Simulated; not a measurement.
How long does PBE0 take for C6H4CuF3O3?

C6H4CuF3O3 has 17 atoms, and is taken here with a charge of −1 and with spin multiplicity 2. A run at the PBE0-D4/def2-TZVP level (441 basis functions) needed 8.0 s, on one NVIDIA H100 GPU and 2 threads of an AMD EPYC 7R13 (Zen 3). Every run below took under ten seconds.

Neighbour distances include: Cu–O 1.95 to 1.96 Å, Cu–C 1.78 Å, C–F 1.34 to 1.36 Å, C–O 1.15 to 1.28 Å. Single points, computed with an electronic-structure code. Settings: def2-TZVP (441 functions); unrestricted; no search from other starts; density fitting. Each one ran with one NVIDIA H100 GPU and 2 threads of an AMD EPYC 7R13 (Zen 3).

Method        Energy (hartree)  Wall time  Notes
PBE-D4        −2396.17846       4.8 s      started from an earlier run
CAM-B3LYP-D4  −2397.03378       8.0 s      started from an earlier run
PBE0-D4       −2396.14634       8.0 s

No ratio to PBE-D4 is drawn for CAM-B3LYP-D4 or PBE0-D4, because of different settings or a start from an earlier run. The highest filled level lies above zero in at least one run, where the extra charge is then held only by the finite basis.

The PBE0-D4 run was launched with:
    dft run in.yaml --threads 2 --pin off --events-out ev --progress --plain --max-ram 32768MiB --backend cuda --devices 0, --max-vram 18GiB

Each time is the wall time of a single run on a host shared with other jobs, which makes it rough. Other jobs may have used the GPU too. The program was a development build of December 2026, and later builds may differ in speed. The results hold for the settings shown, and need not be converged.
